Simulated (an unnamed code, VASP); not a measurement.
# How long does r²SCAN take for Zr2B?

The system is a crystal of composition Zr2B. A relaxation of cell and atoms at the r²SCAN level (3 atoms, 12×12×16 k mesh) took 16 min in VASP, with 1 MPI rank on an Intel Xeon.

Starting cell: 3 atoms, space group P6/mmm, edges of 4.494, 4.494 and 2.814 Å, angles of 90°, 90° and 120°, 16.41 Å³ per atom. Relaxation of cell and atoms, computed with VASP 6.6.1. Settings: plane waves to 600 eV with PAW (B, Zr_sv); a 12×12×16 k mesh; no spin polarisation. r²SCAN took 16 min with 1 MPI rank on an Intel Xeon. Result: relaxed volume 16.50 Å³/atom, no gap.

The time of r²SCAN includes a first step with PBE, which took 80 s.

Starting cell: 3 atoms, space group P6/mmm, edges of 4.521, 4.521 and 2.831 Å, angles of 90°, 90° and 120°, 16.71 Å³ per atom. Relaxation of cell and atoms, computed with the unnamed code. Further output: fields on a grid. Settings: plane waves to 420 eV with PAW; a 12×12×16 k mesh; no spin polarisation; PBE. Result: relaxed volume 16.72 Å³/atom, no gap.

Each step of the r²SCAN run was launched with `mpirun -np 1 vasp_std > vasp.out`.

Each time is the wall time of a single run on a shared host, where other jobs can slow it. The unnamed code was a development build of December 2026. Results belong to these settings; their convergence is not shown here.
